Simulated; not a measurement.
# The cost of calculations on MgZn3O4

The system is a crystal of composition MgZn3O4. A run at the HSE06 level (8 atoms, 6×4×6 k mesh) needed 2.6 min, on 8 threads of an AMD EPYC 7R43 (Zen 3). Every run below took under five minutes.

Cell: 8 atoms, space group Cm, edges of 3.251, 5.603 and 6.115 Å, angles of 117.3°, 105.4° and 90°, 11.81 Å³ per atom. Single points with forces and stress, computed with an electronic-structure code. Settings: no spin polarisation.

| Method | Basis | k mesh | Gap (eV) | Pressure (GPa) | Largest force (eV/Å) | Wall time | Hardware | Notes |
| --- | --- | --- | --- | --- | --- | --- | --- | --- |
| LDA | PAW (an earlier set), 420 eV | 10×10×10 | 1.28 | −5.5 | 0.083 | 26 s | 8 threads, Intel Xeon Platinum 8488C (Sapphire Rapids) | also polarisation |
| r²SCAN | PAW (an earlier set), 500 eV | 10×10×10 | 1.81 | 0.1 | 0.080 | 47 s | 4 threads, Intel Xeon 6975P-C (Granite Rapids) |  |
| HSE06 | PAW (an earlier set), 420 eV | 6×4×6 | 3.07 | 1.2 | 0.155 | 2.6 min | 8 threads, AMD EPYC 7R43 (Zen 3) | also bands on a path |

No ratio to LDA is drawn for r²SCAN or HSE06, since the runs differ in hardware and settings.

Starting cell: 8 atoms, space group Cm, edges of 3.257, 5.642 and 6.118 Å, angles of 117.5°, 105.4° and 90°, 11.90 Å³ per atom. Relaxations of cell and atoms, computed with an electronic-structure code. Further output: fields on a grid. Settings: a 10×10×10 k mesh; no spin polarisation.

| Method | Basis | Relaxed volume (Å³/atom) | Gap (eV) | Wall time | Hardware |
| --- | --- | --- | --- | --- | --- |
| PBE | PAW (an earlier set), 420 eV | 12.29 | 1.28 | 63 s | 8 threads, Intel Xeon 6975P-C (Granite Rapids) |
| r²SCAN | PAW (an earlier set), 500 eV | 11.81 | 1.82 | 3.0 min | 8 threads, Intel Xeon Platinum 8259CL (Cascade Lake) |

No cost ratio is given, since the runs differ in hardware and settings.

The HSE06 run was launched with `dft run input.yaml --threads 8 --pin off --max-ram 22528MiB --backend cpu --events-out ev --progress --plain --runs-dir out`.

Times are wall-clock times, each measured once on a host shared with other jobs, which makes it rough. The program was a development build of December 2026, and later builds may differ in speed. Gaps are read on the k mesh, which can miss the band edges. Results belong to these settings; their convergence is not shown here.
